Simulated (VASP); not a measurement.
RhN: results and run times by method

The system is a crystal of composition RhN. A run at the r²SCAN+U level (4 atoms, 7×7×7 k mesh) needed 10 min in VASP, with 1 MPI rank on an Intel Xeon.

Cell: 4 atoms, space group P-6m2, edges of 2.963, 5.926 and 2.892 Å, angles of 90°, 90° and 120°, 10.99 Å³ per atom. Single points with forces, stress and populations, computed with VASP 6.6.1. Settings: a 7×7×7 k mesh; spin-polarised.

Method    Basis                   Gap (eV)  Pressure (GPa)  Largest force (eV/Å)  Wall time  Hardware                                 Notes
LDA+U     PAW (N, Rh_pv), 600 eV  none      −14.3           0.259                 2.5 min    1 MPI rank, Intel Xeon (Emerald Rapids)  U = 7 eV on Rh
r²SCAN+U  PAW (N, Rh_pv), 660 eV  none      −18.6           0.038                 10 min     1 MPI rank, Intel Xeon                   U = 2.5 eV on Rh; also fields on a grid

No ratio is drawn from the two times, since the runs differ in hardware and settings. The time of r²SCAN+U includes a first step with PBE, which took 2.2 min.

Each step of the r²SCAN+U run was launched with:
    mpirun -np 1 vasp_std > vasp.out

Times are wall-clock times, each measured once on a shared host, where other jobs can slow it. The results hold for the settings shown, and need not be converged.
